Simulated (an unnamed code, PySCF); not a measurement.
What BLYP and CCSD(T) cost for C2H7ClSi2

C2H7ClSi2 (SMILES C=C[SiH2][SiH2]Cl) has 12 atoms, and is taken here as neutral and with spin multiplicity 1. A run at the CCSD(T)/def2-TZVPP level (286 basis functions) finished in 3.5 min in the unnamed code, on 4 threads of an Arm Neoverse V1.

Neighbour distances include: Si–Cl 2.07 Å, Si–Si 2.34 Å, Si–C 1.86 Å, C–C 1.33 Å. Single points, run with the unnamed code. Each one ran with 4 threads of an Arm Neoverse V1.

Method     Basis                       Energy (hartree)  Correlation energy (hartree)  HOMO–LUMO gap (eV)  Dipole (D)  Wall time  Notes
BLYP-D4    def2-TZVPP (286 functions)  −1119.65943       –                             4.81                –           2.5 s
revPBE-D4  def2-TZVPP (286 functions)  −1119.49288       –                             4.83                –           2.4 s
B97M-V     def2-TZVPP (286 functions)  −1119.43031       –                             5.26                –           13 s
r²SCAN-D4  def2-TZVPP (286 functions)  −1119.56104       –                             5.22                1.58        6.5 s      also forces
BHLYP-D4   def2-TZVPP (286 functions)  −1119.65893       –                             8.85                –           4.4 s
HSE06-D4   def2-TZVPP (286 functions)  −1119.17921       –                             6.05                –           4.8 s
PBE0-D4    def2-TZVPP (286 functions)  −1119.20585       –                             6.82                –           4.4 s
PBE-QIDH   def2-TZVPP (286 functions)  −1118.92999       –                             –                   –           7.5 s      17 frozen orbitals
MP2        def2-QZVPP (534 functions)  −1118.12102       −0.81644                      –                   –           29 s       17 frozen orbitals
RPA@PBE    def2-TZVPP (286 functions)  −1118.54369       −1.33798                      –                   –           6.0 s      17 frozen orbitals
CCSD(T)    def2-TZVPP (286 functions)  −1118.13296       −0.86257                      –                   –           3.5 min    17 frozen orbitals

At the same numerical settings on the same kind of machine, PBE-QIDH/def2-TZVPP took about 3.1 times as long as BLYP-D4/def2-TZVPP, RPA@PBE/def2-TZVPP about 2.4 times and CCSD(T)/def2-TZVPP about 86 times. No ratio to BLYP-D4/def2-TZVPP is drawn for r²SCAN-D4/def2-TZVPP or MP2/def2-QZVPP, since the runs differ in settings.

Neighbour distances include: Si–Cl 2.07 Å, Si–Si 2.34 Å, Si–C 1.86 Å, C–C 1.33 Å. Single points with forces, run with PySCF 2.14.0. Hardware for each run: 1 thread of an Intel Xeon at 2.7 GHz.

Method  Basis                      Energy (hartree)  Correlation energy (hartree)  HOMO–LUMO gap (eV)  Dipole (D)  Notes
SVWN5   3-21G (71 functions)       −1109.32624       –                             5.11                2.48
r²SCAN  def2-SVPD (171 functions)  −1119.12193       –                             5.27                1.68
HF      def2-SVP (117 functions)   −1116.81675       –                             13.14               1.96
PBE0    def2-SVP (117 functions)   −1118.74482       –                             6.97                1.67
MP2     def2-SVP (117 functions)   −1117.40936       −0.59260                      –                   –           17 frozen orbitals

The CCSD(T)/def2-TZVPP run was launched with:
    dft run in.yaml --threads 4 --pin off --events-out ev --progress --plain --max-ram 10444MiB

Each time is the wall time of a single run on a host shared with other jobs, which makes it rough. The times of the unnamed code are those of a development build of December 2026. Unless noted, its times include a search for a lower state from other starts. Results belong to these settings; their convergence is not shown here.
